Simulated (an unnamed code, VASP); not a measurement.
# CuZn16S16: results and run times by method

The system is a supercell of composition CuZn16S16. A run at the r²SCANh level (33 atoms, 1×1×1 k mesh) needed 32 min in VASP, on one NVIDIA H100 GPU and 4 MPI ranks on an AMD EPYC 7R13 (Zen 3).

Cell: 33 atoms, edges of 9.429 Å, angles of 109.5°, 19.55 Å³ per atom. Single points with forces, stress and populations, run with VASP 6.6.1. Settings: a 1×1×1 k mesh; spin-polarised; total moment held.

| Method | Basis | Pressure (GPa) | Largest force (eV/Å) | Net moment (μB) | Wall time | Hardware | Notes |
| --- | --- | --- | --- | --- | --- | --- | --- |
| PBE | PAW (Cu, S, Zn), 520 eV | 2.8 | 0.004 | 1.00 | 15 min | 1 MPI rank, AMD EPYC (Zen 3) | also fields on a grid |
| r²SCANh | PAW (Cu, S, Zn), 580 eV | 0.3 | 0.070 | 1.00 | 32 min | 1 × NVIDIA H100 + 4 MPI ranks, AMD EPYC 7R13 (Zen 3) | PRECFOCK = Fast |

No cost ratio is given, since the runs differ in hardware and settings. The time of r²SCANh includes a first step with PBE, which took 5.9 min. A busy host probably lengthened the run of r²SCANh.

Cell: 33 atoms, edges of 9.429 Å, angles of 109.5°, 19.55 Å³ per atom. Its atoms' positions may differ from those above. Single points with forces, run with the unnamed code. Settings: a 1×1×1 shifted k mesh; spin-polarised; total moment held. Hardware for each run: 8 threads of an Intel Xeon 6975P-C (Granite Rapids).

| Method | Basis | Gap (eV) | Largest force (eV/Å) | Net moment (μB) |
| --- | --- | --- | --- | --- |
| PBE | PAW (an earlier set), 550 eV | 0.35 | 0.020 | 1.00 |
| r²SCAN | PAW (an earlier set), 500 eV | 0.69 | 0.126 | 1.00 |

Each step of the r²SCANh run was launched with `mpirun -np 4 vasp_gam > vasp.out`.

Times are wall-clock times, each measured once on a host shared with other jobs, which makes it rough. Other jobs may have used the GPU too. The unnamed code was a development build of December 2026. Gaps lie between the cell's highest filled and lowest empty level on the k mesh. The 1×1×1 mesh is coarse, and a denser one would cost more. The results hold for the settings shown, and need not be converged.
